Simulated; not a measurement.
# What PBE and RPA@PBE cost for LaCl3

LaCl3 has 4 atoms, and is taken here as neutral and with spin multiplicity 5, which need not be its ground state. A run at the RPA@PBE/def2-TZVP level (151 basis functions) needed 11 s, on 4 threads of an Arm Neoverse V2, building on an earlier run.

Neighbour distances: La–Cl 2.92 to 2.95 Å, Cl–Cl 2.55 Å. Single points, computed with an electronic-structure code. Settings: def2-TZVP (151 functions); unrestricted; no search from other starts; core potential; started from an earlier run. Hardware for each run: 4 threads of an Arm Neoverse V2.

| Method | Energy (hartree) | Correlation energy (hartree) | Wall time | Notes |
| --- | --- | --- | --- | --- |
| BLYP-D4 | −1412.15134 | – | 7.5 s |  |
| PBE-D4 | −1411.63082 | – | 7.5 s |  |
| r²SCAN-D4 | −1412.09451 | – | 42 s |  |
| PBE0-D4 | −1411.69798 | – | 12 s |  |
| r²SCANh-D4 | −1412.07136 | – | 31 s |  |
| ωB97M-V | −1411.98022 | – | 1.9 min |  |
| RPA@PBE | −1410.83918 | −1.28892 | 11 s | 15 frozen orbitals |

No ratio to PBE-D4 is drawn for the higher levels, because of a start from an earlier run.

The RPA@PBE run was launched with `dft run in.yaml --threads 4 --pin off --events-out ev --progress --plain --max-ram 3916MiB`.

Times are wall-clock times, each measured once on a host shared with other jobs, which makes it rough. The program was a development build of December 2026, and later builds may differ in speed. Results belong to these settings; their convergence is not shown here.
